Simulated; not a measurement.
# What HF and r²SCAN cost for C4H9NSi

C4H9NSi (SMILES C=C(N)C(=C)[SiH3]) has 15 atoms, and is taken here as neutral and with spin multiplicity 1. A run at the r²SCAN-D4/def2-SVP level (133 basis functions) needed 1.9 s, on 2 threads of an Intel Xeon 6975P-C (Granite Rapids). Every run below took under ten seconds.

Neighbour distances include: Si–C 1.89 Å, C–N 1.39 Å, C–C 1.33 to 1.47 Å, Si–H 1.47 Å. Single points, computed with an electronic-structure code. Hardware for each run: 2 threads of an Intel Xeon 6975P-C (Granite Rapids).

| Method | Basis | Energy (hartree) | HOMO–LUMO gap (eV) | Wall time | Notes |
| --- | --- | --- | --- | --- | --- |
| r²SCAN-D4 | def2-SVP (133 functions) | −501.63507 | 3.51 | 1.9 s | no search from other starts |
| HF | STO-3G (43 functions) | −494.11590 | – | 0.32 s |  |

No ratio is drawn from the two times, since the runs differ in settings.

The r²SCAN-D4/def2-SVP run was launched with `dft run input.yaml --threads 2 --pin off --max-ram 5220MiB --events-out events.jsonl --progress --plain --runs-dir runs`.

Times are wall-clock times, each measured once on a shared host, where other jobs can slow it. The program was a development build of December 2026, and later builds may differ in speed. Unless noted, its times include a search for a lower state from other starts. Results belong to these settings; their convergence is not shown here.
